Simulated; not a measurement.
Timings for AlBH2: PBE, CCSD(T) and more

AlBH2 has 4 atoms, and is taken here as neutral and with spin multiplicity 5, which need not be its ground state. A run at the CCSD(T)/def2-QZVPP level (187 basis functions) took 24 s, on 4 threads of an Arm Neoverse V2.

Neighbour distances: Al–B 2.08 Å, Al–H 1.58 Å. Single points, run with an electronic-structure code.

Method    Basis                       Energy (hartree)  Correlation energy (hartree)  Wall time  Hardware                                               Notes
PBE       cc-pVDZ (42 functions)      −267.97125        –                             1.6 s      1 thread, AMD EPYC 7R13 (Zen 3)                        unrestricted
r²SCAN    cc-pVDZ (42 functions)      −268.12443        –                             3.5 s      1 thread, AMD EPYC 7R13 (Zen 3)                        unrestricted
HF        cc-pVDZ (42 functions)      −267.51946        –                             0.46 s     1 thread, AMD EPYC 7R13 (Zen 3)                        unrestricted
B3LYP     cc-pVDZ (42 functions)      −268.17130        –                             1.9 s      1 thread, AMD EPYC 7R13 (Zen 3)                        unrestricted
PBE0      cc-pVDZ (42 functions)      −268.00359        –                             2.4 s      1 thread, AMD EPYC 7R13 (Zen 3)                        unrestricted
ωB97M-V   cc-pVDZ (42 functions)      −268.10054        –                             9.0 s      1 thread, AMD EPYC 7R13 (Zen 3)                        unrestricted
B2PLYP    cc-pVDZ (42 functions)      −267.98958        –                             2.2 s      1 thread, AMD EPYC 7R13 (Zen 3)                        6 frozen orbitals; unrestricted
RPA@PBE   cc-pVDZ (42 functions)      −267.71799        −0.23155                      2.6 s      1 thread, AMD EPYC 7R13 (Zen 3)                        6 frozen orbitals; unrestricted
CCSD(T)   cc-pVDZ (42 functions)      −267.62628        −0.10681                      2.3 s      1 thread, AMD EPYC 7R13 (Zen 3)                        6 frozen orbitals; unrestricted
CCSD(T)   def2-QZVPP (187 functions)  −267.67397        −0.13010                      24 s       4 threads, Arm Neoverse V2                             6 frozen orbitals; unrestricted
CCSDT     6-31G (26 functions)        −267.93392        −0.07117                      58 s       1 thread, Intel Xeon Platinum 8488C (Sapphire Rapids)  no frozen orbitals; unrestricted; scalar-relativistic; also forces
CCSDT(Q)  cc-pVDZ (42 functions)      −267.62745        −0.10798                      9.5 s      1 thread, AMD EPYC 7R13 (Zen 3)                        6 frozen orbitals; unrestricted
CCSDTQ    cc-pVDZ (42 functions)      −267.62748        −0.10801                      24 s       1 × NVIDIA H100 + 2 threads, AMD EPYC 7R13 (Zen 3)     6 frozen orbitals; unrestricted
full CI   6-31G (26 functions)        −267.52696        –                             40 s       1 thread, Intel Xeon Platinum 8488C (Sapphire Rapids)  6 frozen orbitals; restricted open-shell

No ratio to PBE/cc-pVDZ is drawn for the higher levels, because of different hardware or settings or searches for a lower state. CCSDTQ/cc-pVDZ lies 1.20 millihartree below CCSD(T)/cc-pVDZ.

The CCSD(T)/def2-QZVPP run was launched with:
    dft run in.yaml --threads 4 --pin off --events-out ev --progress --plain --max-ram 9574MiB

Times are wall-clock times, each measured once on a host shared with other jobs, which makes it rough. Other jobs may have used the GPU too. The times of the program are those of a development build of December 2026. Unless noted, its times include a search for a lower state from other starts. Results belong to these settings; their convergence is not shown here.
